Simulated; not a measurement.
# The cost of calculations on Pt2Ga

The system is a periodic cell of composition Pt2Ga. A relaxation of cell and atoms at the r²SCAN level (24 atoms, 2×7×5 k mesh) took 5.3 min, on 6 threads of an Intel Xeon Platinum 8488C (Sapphire Rapids). Every run below took under ten minutes.

Starting cell: 24 atoms, space group Pmma, edges of 16.420, 3.919 and 5.473 Å, angles of 90°, 14.67 Å³ per atom. Relaxation of cell and atoms, run with an electronic-structure code. Settings: plane waves to 500 eV with PAW (an earlier set); a 2×7×5 k mesh; no spin polarisation. r²SCAN took 5.3 min on 6 threads of an Intel Xeon Platinum 8488C (Sapphire Rapids). Result: relaxed volume 14.92 Å³/atom, no gap.

Starting cell: 24 atoms, space group Pmma, edges of 16.571, 3.923 and 5.521 Å, angles of 90°, 14.95 Å³ per atom. Relaxation of cell and atoms, run with an electronic-structure code. Settings: plane waves to 420 eV with PAW; a 1×4×4 k mesh; no spin polarisation. PBE took 1.7 min on 4 threads of an Intel Xeon Platinum 8259CL (Cascade Lake). Result: relaxed volume 15.34 Å³/atom, no gap.

The r²SCAN run was launched with `dft run input.yaml --threads 6 --pin off --max-ram 14336MiB --backend cpu --events-out ev --progress --plain --runs-dir out`.

Each time is the wall time of a single run on a shared host, where other jobs can slow it. The program was a development build of December 2026, and later builds may differ in speed. Results belong to these settings; their convergence is not shown here.
